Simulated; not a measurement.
# What PBE and CCSD(T) cost for MgS2

MgS2 has 3 atoms, and is taken here with a charge of +1 and with spin multiplicity 2. A run at the CCSD(T)/def2-TZVPP level (116 basis functions) finished in 32 s, on one NVIDIA H100 GPU and 2 threads of an AMD EPYC 7R13 (Zen 3). Every run below took under ten minutes.

Neighbour distances: Mg–S 2.27 Å. Single points, computed with an electronic-structure code. Settings: unrestricted.

| Method | Basis | Energy (hartree) | Correlation energy (hartree) | Wall time | Hardware | Notes |
| --- | --- | --- | --- | --- | --- | --- |
| BLYP | def2-QZVPP (203 functions) | −996.20722 | – | 2.0 min | 1 thread, Arm Neoverse V2 |  |
| PBE | def2-QZVPP (203 functions) | −995.72020 | – | 1.7 min | 1 thread, Arm Neoverse V2 |  |
| B97M-V | def2-QZVPP (203 functions) | −995.92605 | – | 5.6 min | 1 thread, Arm Neoverse V2 |  |
| r²SCAN | def2-QZVPP (203 functions) | −996.10297 | – | 5.4 min | 1 thread, Arm Neoverse V2 |  |
| HF | def2-QZVPP (203 functions) | −994.46390 | – | 82 s | 1 thread, Arm Neoverse V2 |  |
| B3LYP | def2-QZVPP (203 functions) | −996.23608 | – | 2.4 min | 1 thread, Arm Neoverse V2 |  |
| PBE0 | def2-QZVPP (203 functions) | −995.79107 | – | 88 s | 1 thread, Arm Neoverse V2 |  |
| ωB97M-V | def2-QZVPP (203 functions) | −996.10723 | – | 4.5 min | 1 thread, Arm Neoverse V2 |  |
| B2PLYP | def2-QZVPP (203 functions) | −995.81232 | – | 92 s | 1 thread, Arm Neoverse V2 | 15 frozen orbitals |
| CCSD(T) | def2-TZVPP (116 functions) | −994.76166 | −0.32935 | 32 s | 1 × NVIDIA H100 + 2 threads, AMD EPYC 7R13 (Zen 3) | 15 frozen orbitals |

No ratio to PBE/def2-QZVPP is drawn for the higher levels, because of different hardware or settings or searches for a lower state. ⟨S²⟩ of the unrestricted determinant reaches 1.78, against 0.75 for a pure spin state.

The CCSD(T)/def2-TZVPP run was launched with `dft run in.yaml --threads 2 --pin off --events-out ev --progress --plain --max-ram 24576MiB --backend cuda --devices 0, --max-vram 18GiB`.

Each time is the wall time of a single run on a shared host, where other jobs can slow it. Other jobs may have used the GPU too. The times of the program are those of a development build of December 2026. Unless noted, its times include a search for a lower state from other starts. The results hold for the settings shown, and need not be converged.
